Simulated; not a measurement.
# Na2ZnSi2O6: results and run times by method

The system is a periodic cell of composition Na2ZnSi2O6. A run at the r²SCAN level (22 atoms, 5×5×5 k mesh) took 4.0 min, on 1 thread of an Arm Neoverse V1.

Cell: 22 atoms, space group Fdd2, edges of 11.271, 5.118 and 11.219 Å, angles of 77.4°, 26.3° and 76.3°, 12.67 Å³ per atom. Single points with forces, stress, populations and field gradients, run with an electronic-structure code. Settings: a 5×5×5 k mesh; no spin polarisation. Hardware for each run: 1 thread of an Arm Neoverse V1.
- PBE (plane waves to 420 eV with PAW): 2.0 min; gap 4.12 eV, pressure 5.7 GPa, largest force 0.393 eV/Å
- r²SCAN (plane waves to 500 eV with PAW): 4.0 min; gap 4.65 eV, pressure 0.9 GPa, largest force 0.048 eV/Å

No cost ratio is given, since the runs differ in settings.

The r²SCAN run was launched with `dft run input.yaml --threads 1 --pin off --max-ram 2560MiB --backend cpu --events-out ev --progress --plain --runs-dir out`.

Each time is the wall time of a single run on a host shared with other jobs, which makes it rough. The times of the program are those of a development build of December 2026. Gaps are read on the k mesh, which can miss the band edges. Results belong to these settings; their convergence is not shown here.
